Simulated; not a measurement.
# The cost of calculations on C3H8S

C3H8S has 12 atoms, and is taken here with a charge of −1 and with spin multiplicity 2. A run at the ωB97M-V/cc-pVDZ level (100 basis functions) needed 14 s, on 4 threads of an Intel Xeon Platinum 8175M (Skylake). Every run below took under a minute.

Neighbour distances: C–S 1.80 Å, C–C 1.52 Å, C–H 1.09 Å. Single points with forces, run with an electronic-structure code. Settings: unrestricted. Each run used 4 threads of an Intel Xeon Platinum 8175M (Skylake).

| Method | Basis | Energy (hartree) | Wall time | Notes |
| --- | --- | --- | --- | --- |
| ωB97 | 6-31G* (76 functions) | −517.13433 | 5.5 s |  |
| ωB97M-V | cc-pVDZ (100 functions) | −517.08633 | 14 s | density fitting |

No cost ratio is given, since the runs differ in settings.

The ωB97M-V/cc-pVDZ run was launched with `dft run in.yaml --threads 4 --pin off --events-out ev --progress --plain --max-ram 10444MiB`.

Times are wall-clock times, each measured once on a shared host, where other jobs can slow it. The times of the program are those of a development build of December 2026. Unless noted, its times include a search for a lower state from other starts. Results belong to these settings; their convergence is not shown here.
